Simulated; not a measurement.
Si3PH3: results and run times by method

Si3PH3 (SMILES [SiH3][Si][Si]#P) has 7 atoms, and is taken here as neutral and with spin multiplicity 1. A run at the r²SCAN-D4/def2-SVP level (87 basis functions) finished in 2.2 s, on 1 thread of an Arm Neoverse V2. Every run below took under ten seconds.

Neighbour distances: Si–P 2.03 Å, Si–Si 2.24 to 2.29 Å, Si–H 1.47 to 1.48 Å. Single points, run with an electronic-structure code. Hardware for each run: 1 thread of an Arm Neoverse V2.

Method     Basis                    Energy (hartree)  HOMO–LUMO gap (eV)  Wall time  Notes
r²SCAN-D4  def2-SVP (87 functions)  −1211.03901       0.69                2.2 s      no search from other starts
HF         STO-3G (39 functions)    −1195.27371       –                   0.36 s

No ratio is drawn from the two times, since the runs differ in settings.

The r²SCAN-D4/def2-SVP run was launched with:
    dft run input.yaml --threads 1 --pin off --max-ram 2610MiB --events-out events.jsonl --progress --plain --runs-dir runs

Each time is the wall time of a single run on a shared host, where other jobs can slow it. The program was a development build of December 2026, and later builds may differ in speed. Unless noted, its times include a search for a lower state from other starts. The results hold for the settings shown, and need not be converged.
